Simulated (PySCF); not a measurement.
# CH4BF4N: results and run times by method

CH4BF4N (SMILES [NH3+][BH-](F)C(F)(F)F) has 11 atoms, and is taken here as neutral and with spin multiplicity 1. An NMR calculation at the PBE0/pcSseg-1 level (139 basis functions) took 11 s in PySCF, on 1 thread of an Arm Neoverse V2. Every run below took under a minute.

Neighbour distances include: C–F 1.33 to 1.36 Å, B–F 1.38 Å, B–N 1.63 Å, B–C 1.62 Å. NMR calculations, computed with PySCF 2.14.0 (with in-house routines). Settings: pcSseg-1 (139 functions); density fitting. Each one ran with 1 thread of an Arm Neoverse V2.

| Method | Mean C shielding (ppm) | Mean H shielding (ppm) | HOMO–LUMO gap (eV) | Wall time |
| --- | --- | --- | --- | --- |
| LDA | 34.5 | 27.94 | 5.85 | 11 s |
| B97-D | 41.6 | 28.51 | 6.01 | 14 s |
| PBE0 | 48.5 | 28.31 | 8.38 | 11 s |
| mPW1PW91 | 47.6 | 28.35 | 8.39 | 11 s |
| ωB97X-D | 48.8 | 28.41 | 12.25 | 14 s |

On like hardware and at like settings, PBE0 took about as long as LDA.

Each time is the wall time of a single run on a host shared with other jobs, which makes it rough. The results hold for the settings shown, and need not be converged.
